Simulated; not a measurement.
The cost of calculations on C3H5FSi

C3H5FSi has 10 atoms, and is taken here with a charge of +1 and with spin multiplicity 2. A run at the RPA@r²SCAN/aug-cc-pVDZ level (164 basis functions) took 20 s, on 4 threads of an Arm Neoverse V2.

Neighbour distances include: Si–F 1.59 Å, Si–C 1.80 to 1.84 Å, C–C 1.32 to 1.54 Å, Si–H 1.47 Å. Single point, computed with an electronic-structure code. Settings: def2-mTZVPP (133 functions); unrestricted. wPBEh took 7.0 s on 4 threads of an Arm Neoverse V2. Result: energy −506.05022 hartree.

Another geometry was used too. Neighbour distances include: Si–F 1.67 Å, Si–C 1.74 to 1.87 Å, C–C 1.38 to 1.64 Å, Si–H 1.63 Å. The geometry need not be a minimum. Single point, run with an electronic-structure code. Settings: aug-cc-pVDZ (164 functions); unrestricted; density fitting. RPA@r²SCAN (9 frozen orbitals) took 20 s on 4 threads of an Arm Neoverse V2. Result: energy −505.48894 hartree, correlation energy −1.08333 hartree.

The RPA@r²SCAN/aug-cc-pVDZ run was launched with:
    dft run in.yaml --threads 4 --pin off --events-out ev --progress --plain --max-ram 10444MiB

Times are wall-clock times, each measured once on a shared host, where other jobs can slow it. The times of the program are those of a development build of December 2026. Unless noted, its times include a search for a lower state from other starts. Results belong to these settings; their convergence is not shown here.
